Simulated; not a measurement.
# What PBE and CCSD(T) cost for TaO3

TaO3 has 4 atoms, and is taken here with a charge of −1 and with spin multiplicity 1. A run at the CCSD(T)/def2-TZVPPD level (179 basis functions) took 72 s, on 4 threads of an Arm Neoverse V1, building on an earlier run.

Neighbour distances: Ta–O 1.74 to 1.95 Å, O–O 1.45 Å. Single points, computed with an electronic-structure code. Settings: no search from other starts; core potential; started from an earlier run. Each one ran with 4 threads of an Arm Neoverse V1.

| Method | Basis | Energy (hartree) | Correlation energy (hartree) | HOMO–LUMO gap (eV) | Wall time | Notes |
| --- | --- | --- | --- | --- | --- | --- |
| PBE-D4 | def2-TZVPD (163 functions) | −282.65980 | – | 0.94 | 1.2 s |  |
| revPBE-D4 | def2-TZVPD (163 functions) | −282.84889 | – | 0.95 | 1.4 s |  |
| r²SCAN-D4 | def2-TZVPD (163 functions) | −282.75441 | – | 1.15 | 3.3 s | also forces |
| B3LYP-D4 | def2-TZVPD (163 functions) | −282.85552 | – | 2.29 | 2.5 s |  |
| PBE0-D4 | def2-TZVPD (163 functions) | −282.57706 | – | 2.65 | 2.6 s |  |
| ωB97M-V | def2-TZVPD (163 functions) | −282.68550 | – | 6.08 | 6.5 s |  |
| MP2 | def2-TZVPD (163 functions) | −282.15488 | −1.09873 | – | 1.6 s | 3 frozen orbitals |
| RPA@PBE | def2-TZVPD (163 functions) | −282.56498 | −1.59010 | – | 5.5 s | 3 frozen orbitals |
| CCSD(T) | def2-TZVPPD (179 functions) | −282.23601 | −1.17375 | – | 72 s | 3 frozen orbitals |

No ratio to PBE-D4/def2-TZVPD is drawn for the higher levels, because of different settings or a start from an earlier run. The highest filled level lies above zero in at least one run, where the extra charge is then held only by the finite basis.

The CCSD(T)/def2-TZVPPD run was launched with `dft run in.yaml --threads 4 --pin off --events-out ev --progress --plain --max-ram 3916MiB`.

Times are wall-clock times, each measured once on a host shared with other jobs, which makes it rough. The program was a development build of December 2026, and later builds may differ in speed. The results hold for the settings shown, and need not be converged.
